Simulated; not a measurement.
# CH2BO at 3 levels of theory: results, times and hardware

CH2BO (SMILES B1[CH+]O1) has 5 atoms, and is taken here with a charge of +1 and with spin multiplicity 1. A run at the CCSD(T)/def2-TZVPP level (121 basis functions) finished in 17 s, on 1 thread of an AMD EPYC (Zen 3). Every run below took under a minute.

Neighbour distances include: C–O 1.27 Å, B–O 1.42 Å, B–C 1.49 Å, C–H 1.10 Å. Single points, run with an electronic-structure code. Each run used 1 thread of an AMD EPYC (Zen 3).
- PBE0 (def2-TZVPD, 132 functions; also forces): 5.4 s; energy −138.88771 hartree, HOMO–LUMO gap 6.73 eV
- CCSD(T) (def2-TZVPP, 121 functions; 3 frozen orbitals): 17 s; energy −138.77288 hartree, correlation energy −0.48223 hartree

No ratio is drawn from the two times, since the runs differ in settings.

Another geometry was used too. Neighbour distances include: C–O 1.25 Å, B–O 1.39 Å, B–C 1.47 Å, C–H 1.09 Å. Single point, run with an electronic-structure code. Settings: def2-SVP (52 functions); no search from other starts. r²SCAN-D4 took 2.2 s on 1 thread of an AMD EPYC (Zen 3). Result: energy −138.80638 hartree.

The CCSD(T)/def2-TZVPP run was launched with `dft run input.yaml --threads 1 --pin off --max-ram 2610MiB --events-out events.jsonl --progress --plain --runs-dir runs`.

Times are wall-clock times, each measured once on a shared host, where other jobs can slow it. The times of the program are those of a development build of December 2026. Unless noted, its times include a search for a lower state from other starts. Results belong to these settings; their convergence is not shown here.
